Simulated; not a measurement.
# Timings for AgPHOF3: r²SCAN, CCSD(T) and more

AgPHOF3 has 7 atoms, and is taken here as neutral and with spin multiplicity 1. A run at the CCSD(T)/def2-SVP level (110 basis functions) needed 15 s, on 2 threads of an Intel Xeon 6975P-C (Granite Rapids). Every run below took under a minute.

Neighbour distances: Ag–P 2.38 Å, P–F 1.61 to 1.66 Å, P–O 1.68 Å, O–H 0.97 Å. Single points, run with an electronic-structure code. Settings: core potential. Each run used 2 threads of an Intel Xeon 6975P-C (Granite Rapids).

| Method | Basis | Energy (hartree) | Correlation energy (hartree) | Wall time | Notes |
| --- | --- | --- | --- | --- | --- |
| MP2 | def2-TZVPP (236 functions) | −862.73980 | −1.83275 | 4.5 s | 9 frozen orbitals |
| CCSD(T) | def2-SVP (110 functions) | −861.47962 | −1.23349 | 15 s | 9 frozen orbitals |

No cost ratio is given, since the runs differ in settings.

Another geometry was used too. Neighbour distances: Ag–P 2.38 Å, P–F 1.60 to 1.76 Å, P–O 1.67 Å, O–H 0.96 Å. Single point, run with an electronic-structure code. Settings: def2-SVP (110 functions); no search from other starts; core potential. r²SCAN-D4 took 1.2 s on 2 threads of an Intel Xeon 6975P-C (Granite Rapids). Result: energy −863.21484 hartree, HOMO–LUMO gap 2.94 eV.

The CCSD(T)/def2-SVP run was launched with `dft run input.yaml --threads 2 --pin off --max-ram 5220MiB --events-out events.jsonl --progress --plain --runs-dir runs`.

Each time is the wall time of a single run on a shared host, where other jobs can slow it. The program was a development build of December 2026, and later builds may differ in speed. Unless noted, its times include a search for a lower state from other starts. Results belong to these settings; their convergence is not shown here.
